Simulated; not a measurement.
# What PBE and r²SCAN cost for OsIr

The system is a crystal of composition OsIr. A relaxation of cell and atoms at the r²SCAN level (2 atoms, 6×6×6 k mesh) needed 22 s, on 1 thread of an Arm Neoverse V2. Every run below took under five minutes.

Starting cell: 2 atoms, space group P4/mmm, edges of 2.811, 2.811 and 3.684 Å, angles of 90°, 14.56 Å³ per atom. Relaxations of cell and atoms, computed with an electronic-structure code. Settings: no spin polarisation.
- PBE (plane waves to 420 eV with PAW; 20×20×16 mesh): 2.1 min on 1 thread of an Intel Xeon Platinum 8488C (Sapphire Rapids); relaxed volume 14.38 Å³/atom, no gap
- r²SCAN (plane waves to 500 eV with PAW; 6×6×6 mesh): 22 s on 1 thread of an Arm Neoverse V2; relaxed volume 14.15 Å³/atom, no gap

No ratio is drawn from the two times, since the runs differ in hardware and settings.

The r²SCAN run was launched with `dft run input.yaml --threads 1 --pin off --max-ram 3072MiB --backend cpu --events-out ev --progress --plain --runs-dir out`.

Times are wall-clock times, each measured once on a shared host, where other jobs can slow it. The program was a development build of December 2026, and later builds may differ in speed. Results belong to these settings; their convergence is not shown here.
